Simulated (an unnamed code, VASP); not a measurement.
# How long does B3LYP take for FeAl?

The system is a crystal of composition FeAl. A relaxation of cell and atoms at the B3LYP level (2 atoms, 5×5×5 k mesh) finished in 72 s in the unnamed code, on 2 threads of an Intel Xeon Platinum 8488C (Sapphire Rapids).

Starting cell: 2 atoms, space group Pm-3m, edges of 2.910 Å, angles of 90°, 12.32 Å³ per atom. Relaxations of cell and atoms, run with the unnamed code. Settings: spin-polarised.

| Method | Basis | k mesh | Relaxed volume (Å³/atom) | Gap (eV) | Net moment (μB) | Wall time | Hardware | Notes |
| --- | --- | --- | --- | --- | --- | --- | --- | --- |
| BLYP-D4 | PAW, 420 eV | 9×9×9 | 11.45 | none | 0.53 | 3.2 s | 2 threads, AMD EPYC 9R45 (Zen 5) |  |
| PBEsol-D4 | PAW, 420 eV | 9×9×9 | 11.32 | none | 0.59 | 2.5 s | 2 threads, AMD EPYC 9R45 (Zen 5) |  |
| r²SCAN | PAW, 500 eV | 12×12×12 | 12.42 | none | 1.95 | 15 s | 2 threads, Intel Xeon Platinum 8581C (Emerald Rapids) | also populations and fields on a grid |
| HF | PAW, 420 eV | 5×5×5 | 16.74 | – | 3.27 | 2.7 min | 2 threads, AMD EPYC 9R14 (Zen 4) |  |
| B3LYP | PAW, 420 eV | 5×5×5 | 11.73 | none | 0.87 | 72 s | 2 threads, Intel Xeon Platinum 8488C (Sapphire Rapids) |  |
| HSE06 | PAW, 420 eV | 5×5×5 | 11.47 | none | 0.87 | 2.5 min | 1 × NVIDIA H100 + 2 threads, AMD EPYC 7R13 (Zen 3) |  |
| PBE0 | PAW, 420 eV | 5×5×5 | 11.48 | none | 0.97 | 2.4 min | 2 threads, Intel Xeon Platinum 8259CL (Cascade Lake) | also fields on a grid |

No ratio to BLYP-D4 is drawn for the higher levels, since the runs differ in hardware and settings.

The cell is the same as at the start above. Single points with populations, run with VASP 6.6.1. Settings: plane waves to 520 eV with PAW (Al, Fe); spin-polarised.

| Method | k mesh | Gap (eV) | Pressure (GPa) | Net moment (μB) | Hardware | Notes |
| --- | --- | --- | --- | --- | --- | --- |
| RPBE | 9×9×9 | none | −1.8 | 0.69 | 1 MPI rank, AMD EPYC 9R45 (Zen 5) |  |
| r²SCAN | 9×9×9 | none | −9.5 | 0.89 | 1 MPI rank, AMD EPYC 9R45 (Zen 5) |  |
| HF | 5×5×5 | none | 52.5 | 3.02 | 1 MPI rank, Intel Xeon Platinum 8259CL (Cascade Lake) | also fields on a grid |
| HSE06 | 5×5×5 | none | −11.5 | 0.89 | 1 MPI rank, Intel Xeon Platinum 8559C (Emerald Rapids) |  |

The B3LYP run was launched with `dft run input.yaml --threads 2 --pin off --max-ram 5632MiB --backend cpu --events-out ev --progress --plain --runs-dir out`.

Times are wall-clock times, each measured once on a shared host, where other jobs can slow it. Other jobs may have used the GPU too. The times of the unnamed code are those of a development build of December 2026. With spin, its times can include a search for a lower state. Some runs may not have reached the lowest state. Results belong to these settings; their convergence is not shown here.
